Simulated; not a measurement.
# Mg3: results and run times by method

Mg3 has 3 atoms, and is taken here as neutral and with spin multiplicity 1. A run at the CCSD(T)/def2-TZVPP level (96 basis functions) took 2.2 s, on 4 threads of an AMD EPYC 7B13 (Zen 3), building on an earlier run. Every run below took under ten seconds.

Neighbour distances: Mg–Mg 3.30 Å. Single points, run with an electronic-structure code. Settings: no search from other starts; started from an earlier run. Each one ran with 4 threads of an AMD EPYC 7B13 (Zen 3).

| Method | Basis | Energy (hartree) | Correlation energy (hartree) | HOMO–LUMO gap (eV) | Wall time | Notes |
| --- | --- | --- | --- | --- | --- | --- |
| PBE | def2-TZVP (96 functions) | −599.84954 | – | 1.93 | 0.45 s |  |
| r²SCAN | def2-TZVP (96 functions) | −600.12075 | – | 2.04 | 1.1 s | also forces |
| HF | def2-TZVP (96 functions) | −598.80598 | – | 6.43 | 0.35 s |  |
| B3LYP | def2-TZVP (96 functions) | −600.27839 | – | 2.95 | 0.65 s |  |
| ωB97M-V | def2-TZVP (96 functions) | −600.18372 | – | 6.18 | 2.1 s |  |
| ωB97X-V | def2-TZVP (96 functions) | −600.09016 | – | 6.31 | 1.6 s |  |
| MP2 | def2-TZVP (96 functions) | −599.38476 | −0.57876 | – | 0.50 s | 3 frozen orbitals |
| RPA@PBE | def2-TZVP (96 functions) | −599.70321 | −0.91382 | – | 0.95 s | 3 frozen orbitals |
| CCSD(T) | def2-TZVPP (96 functions) | −599.43108 | −0.62508 | – | 2.2 s | 3 frozen orbitals |

No ratio to PBE/def2-TZVP is drawn for the higher levels, because of different settings or a start from an earlier run.

The CCSD(T)/def2-TZVPP run was launched with `dft run in.yaml --threads 4 --pin off --events-out ev --progress --plain --max-ram 3916MiB`.

Times are wall-clock times, each measured once on a shared host, where other jobs can slow it. The times of the program are those of a development build of December 2026. The results hold for the settings shown, and need not be converged.
